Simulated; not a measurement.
# How long does CCSD(T) take for CClFSi?

CClFSi (SMILES F[Si-]=[C]Cl) has 4 atoms, and is taken here with a charge of −1 and with spin multiplicity 2. A run at the CCSD(T)/def2-SVPD level (94 basis functions) needed 14 s, on 2 threads of an Intel Xeon 6975P-C (Granite Rapids).

Neighbour distances: C–Cl 1.79 Å, Si–F 1.75 Å, Si–C 1.78 Å. Single points, run with an electronic-structure code. Settings: unrestricted. Each one ran with 2 threads of an Intel Xeon 6975P-C (Granite Rapids).
- PBE0 (def2-TZVPD, 166 functions; also forces): 6.6 s; energy −887.29663 hartree
- MP2 (def2-TZVPPD, 176 functions; 12 frozen orbitals): 8.7 s; energy −886.46431 hartree, correlation energy −0.67055 hartree
- CCSD(T) (def2-SVPD, 94 functions; 12 frozen orbitals): 14 s; energy −885.97664 hartree, correlation energy −0.60046 hartree

No ratio to PBE0/def2-TZVPD is drawn for MP2/def2-TZVPPD or CCSD(T)/def2-SVPD, since the runs differ in settings. ⟨S²⟩ of the unrestricted determinant reaches 1.22, against 0.75 for a pure spin state. The T1 diagnostic reaches 0.050, so coupled cluster is less dependable here than usual.

Another geometry was used too. Neighbour distances: C–Cl 1.93 Å, Si–F 1.74 Å, Si–C 1.75 Å. Single point, run with an electronic-structure code. Settings: def2-SVPD (94 functions); unrestricted; no search from other starts. r²SCAN-D4 took 1.8 s on 2 threads of an Intel Xeon 6975P-C (Granite Rapids). Result: energy −887.15047 hartree.

The CCSD(T)/def2-SVPD run was launched with `dft run input.yaml --threads 2 --pin off --max-ram 4350MiB --events-out events.jsonl --progress --plain --runs-dir runs`.

Times are wall-clock times, each measured once on a host shared with other jobs, which makes it rough. The program was a development build of December 2026, and later builds may differ in speed. Unless noted, its times include a search for a lower state from other starts. Results belong to these settings; their convergence is not shown here.
